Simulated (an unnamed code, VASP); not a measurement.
# What r²SCAN cost for Pt2Al

The system is a crystal of composition Pt2Al. A relaxation of cell and atoms at the r²SCAN level (6 atoms, 6×6×6 k mesh) took 14 s in the unnamed code, on 1 thread of an AMD EPYC 9R45 (Zen 5).

Starting cell: 6 atoms, space group Fd-3m, edges of 4.844 Å, angles of 60°, 13.40 Å³ per atom. Relaxation of cell and atoms, run with the unnamed code. Settings: plane waves to 500 eV with PAW; a 6×6×6 k mesh; no spin polarisation. r²SCAN took 14 s on 1 thread of an AMD EPYC 9R45 (Zen 5). Result: relaxed volume 16.72 Å³/atom, no gap.

Starting cell: 6 atoms, space group Fd-3m, edges of 5.183 Å, angles of 60°, 16.41 Å³ per atom. Relaxation of cell and atoms, computed with VASP 6.6.1. Settings: plane waves to 500 eV with PAW (Al, Pt); a 4×4×4 k mesh; no spin polarisation; PBE. Result: relaxed volume 17.14 Å³/atom, no gap.

The r²SCAN run was launched with `dft run input.yaml --threads 1 --pin off --max-ram 2560MiB --backend cpu --events-out ev --progress --plain --runs-dir out`.

Each time is the wall time of a single run on a shared host, where other jobs can slow it. The times of the unnamed code are those of a development build of December 2026. The results hold for the settings shown, and need not be converged.
